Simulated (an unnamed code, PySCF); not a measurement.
# Timings for C5H9N3: r²SCAN, CCSD(T) and more

C5H9N3 (SMILES CC(C)c1cnn[nH]1) has 17 atoms, and is taken here as neutral and with spin multiplicity 1. A run at the CCSD(T)/def2-SVP level (157 basis functions) took 2.3 min in the unnamed code, on 2 threads of an Arm Neoverse V1.

Neighbour distances include: N–N 1.29 to 1.33 Å, C–N 1.36 Å, C–C 1.38 to 1.53 Å, N–H 1.01 Å. Single points, run with the unnamed code. Each run used 2 threads of an Arm Neoverse V1.
- MP2 (def2-TZVPP, 374 functions; 8 frozen orbitals): 32 s; energy −359.46207 hartree, correlation energy −1.44841 hartree
- CCSD(T) (def2-SVP, 157 functions; 8 frozen orbitals): 2.3 min; energy −358.89795 hartree, correlation energy −1.28775 hartree

No ratio is drawn from the two times, since the runs differ in settings.

Another geometry was used too. Neighbour distances include: N–N 1.28 to 1.33 Å, C–N 1.35 to 1.36 Å, C–C 1.38 to 1.53 Å, N–H 1.01 Å. TDDFT calculation with polarisability, computed with PySCF 2.14.0 (with in-house routines). Settings: def2-SVPD (232 functions); density fitting; PBE0 (6 singlets and 2 triplets). Result: lowest singlet excitation 5.76 eV, HOMO–LUMO gap 7.42 eV.

Neighbour distances include: N–N 1.28 to 1.33 Å, C–N 1.35 to 1.36 Å, C–C 1.38 to 1.53 Å, N–H 1.01 Å. Single point, run with the unnamed code. Settings: def2-SVP (157 functions); no search from other starts. r²SCAN-D4 took 5.1 s on 2 threads of an Arm Neoverse V1. Result: energy −359.70030 hartree, HOMO–LUMO gap 5.35 eV.

The CCSD(T)/def2-SVP run was launched with `dft run input.yaml --threads 2 --pin off --max-ram 5220MiB --events-out events.jsonl --progress --plain --runs-dir runs`.

Each time is the wall time of a single run on a shared host, where other jobs can slow it. The times of the unnamed code are those of a development build of December 2026. Unless noted, its times include a search for a lower state from other starts. The results hold for the settings shown, and need not be converged.
